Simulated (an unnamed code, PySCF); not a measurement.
# C4H3NOS at 4 levels of theory: results, times and hardware

C4H3NOS (SMILES O=Cc1cnsc1) has 10 atoms, and is taken here as neutral and with spin multiplicity 1. A run at the CCSD(T)/def2-SVP level (117 basis functions) needed 15 s in the unnamed code, on 2 threads of an Intel Xeon.

Neighbour distances include: N–S 1.68 Å, C–S 1.71 Å, C–O 1.21 Å, C–N 1.31 Å. Single points, computed with the unnamed code. Each run used 2 threads of an Intel Xeon.
- MP2 (def2-TZVPP, 270 functions; 11 frozen orbitals): 12 s; energy −681.37102 hartree, correlation energy −1.22254 hartree
- CCSD(T) (def2-SVP, 117 functions; 11 frozen orbitals): 15 s; energy −680.73717 hartree, correlation energy −1.06176 hartree

No ratio is drawn from the two times, since the runs differ in settings.

Another geometry was used too. Neighbour distances include: N–S 1.63 Å, C–S 1.70 Å, C–O 1.20 Å, C–N 1.30 Å. NMR calculation with field gradients and fields on a grid, run with PySCF 2.14.0 (with in-house routines). Settings: pcSseg-1 (141 functions); density fitting; PBE0. Result: mean C shielding 22.4 ppm, mean H shielding 22.15 ppm, HOMO–LUMO gap 5.60 eV.

Neighbour distances include: N–S 1.63 Å, C–S 1.70 Å, C–O 1.20 Å, C–N 1.30 Å. Single point, computed with the unnamed code. Settings: def2-SVP (117 functions); no search from other starts. r²SCAN-D4 took 2.0 s on 2 threads of an Intel Xeon. Result: energy −681.85232 hartree.

The CCSD(T)/def2-SVP run was launched with `dft run input.yaml --threads 2 --pin off --max-ram 4350MiB --events-out events.jsonl --progress --plain --runs-dir runs`.

Each time is the wall time of a single run on a shared host, where other jobs can slow it. The unnamed code was a development build of December 2026, and later builds may differ in speed. Unless noted, its times include a search for a lower state from other starts. The results hold for the settings shown, and need not be converged.
